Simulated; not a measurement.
# What PBE and CCSD(T) cost for AlH3SeF2

AlH3SeF2 has 7 atoms, and is taken here as neutral and with spin multiplicity 1. A run at the CCSD(T)/def2-TZVPP level (194 basis functions) took 2.2 min, on 4 threads of an AMD EPYC.

Neighbour distances: Al–Se 2.29 Å, Al–F 1.64 Å, Se–H 1.47 Å, H–H 0.76 Å. No bond of normal length joins AlHSeF2 and H2, which come within 2.25 Å. The geometry need not be a minimum. Single points, run with an electronic-structure code. Each one ran with 4 threads of an AMD EPYC.

| Method | Basis | Energy (hartree) | Correlation energy (hartree) | HOMO–LUMO gap (eV) | Wall time | Notes |
| --- | --- | --- | --- | --- | --- | --- |
| BLYP-D4 | def2-TZVPP (194 functions) | −2845.78136 | – | – | 5.5 s |  |
| PBE-D4 | def2-TZVPP (194 functions) | −2845.05893 | – | – | 5.5 s |  |
| B97M-V | def2-TZVPP (194 functions) | −2845.17862 | – | – | 18 s |  |
| r²SCAN-D4 | def2-TZVPP (194 functions) | −2845.63372 | – | – | 9.6 s |  |
| HF | STO-3G (40 functions) | −2810.47108 | – | – | 0.41 s |  |
| B3LYP-D4 | def2-TZVPP (194 functions) | −2845.82116 | – | – | 7.5 s |  |
| PBE0-D4 | def2-TZVPP (194 functions) | −2845.15977 | – | 7.19 | 8.6 s |  |
| ωB97M-V | def2-TZVPP (194 functions) | −2845.54391 | – | – | 15 s |  |
| PBE-QIDH | def2-TZVPP (194 functions) | −2844.73497 | – | – | 11 s | 16 frozen orbitals |
| MP2 | def2-QZVPP (363 functions) | −2843.97111 | −1.24111 | – | 31 s | 16 frozen orbitals |
| RPA@PBE | def2-TZVPP (194 functions) | −2843.95383 | −1.34808 | – | 9.0 s | 16 frozen orbitals |
| CCSD(T) | def2-TZVPP (194 functions) | −2843.58686 | −0.92232 | – | 2.2 min | 16 frozen orbitals |

At the same numerical settings on the same kind of machine, PBE-QIDH/def2-TZVPP took about 0.58 times as long as B97M-V/def2-TZVPP, RPA@PBE/def2-TZVPP about 0.50 times and CCSD(T)/def2-TZVPP about 7.4 times. A ratio under one can come from fewer iterations or a quieter host. No ratio to B97M-V/def2-TZVPP is drawn for PBE0-D4/def2-TZVPP or MP2/def2-QZVPP, because of different settings or possibly different loads on the hosts.

The CCSD(T)/def2-TZVPP run was launched with `dft run in.yaml --threads 4 --pin off --events-out ev --progress --plain --max-ram 9574MiB`.

Times are wall-clock times, each measured once on a shared host, where other jobs can slow it. The program was a development build of December 2026, and later builds may differ in speed. Unless noted, its times include a search for a lower state from other starts. The results hold for the settings shown, and need not be converged.
